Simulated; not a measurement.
What PBEsol and HSE06 cost for Ga48O73

The system is a supercell of composition Ga48O73 with a charge of −2 per cell. A run at the HSE06 level (121 atoms, 1×1×1 shifted k mesh) needed 2.5 min, on one NVIDIA H100 GPU and 4 threads of an AMD EPYC 7R13 (Zen 3). Every run below took under five minutes.

Cell: 121 atoms, edges of 12.277, 9.142 and 11.621 Å, angles of 90°, 103.7° and 90°, 10.47 Å³ per atom. Single point with forces, populations and analysis of states, run with an electronic-structure code. Settings: plane waves to 420 eV with PAW; a 1×1×1 shifted k mesh; no spin polarisation; symmetry off. HSE06 took 2.5 min on one NVIDIA H100 GPU and 4 threads of an AMD EPYC 7R13 (Zen 3). Result: gap 3.87 eV, largest force 0.225 eV/Å.

Starting cell: 121 atoms, edges of 12.277, 9.142 and 11.621 Å, angles of 90°, 103.7° and 90°, 10.47 Å³ per atom. Its atoms' positions may differ from those above. Relaxation of the atoms, run with an electronic-structure code. Further output: populations. Settings: plane waves to 420 eV with PAW; a 1×1×1 shifted k mesh; no spin polarisation; symmetry off. PBEsol took 10 s on one NVIDIA GB200 GPU and 8 threads of an Arm Neoverse V2. Result: gap 0.79 eV.

The HSE06 run was launched with:
    dft run in.yaml --threads 4 --pin off --max-ram 42750MiB --runs-dir r --events-out ev --progress --plain --backend cuda --devices 0, --max-vram 37GiB

Times are wall-clock times, each measured once on a shared host, where other jobs can slow it. Other jobs may have used the GPU too. The program was a development build of December 2026, and later builds may differ in speed. Gaps lie between the cell's highest filled and lowest empty level on the k mesh. Results belong to these settings; their convergence is not shown here.
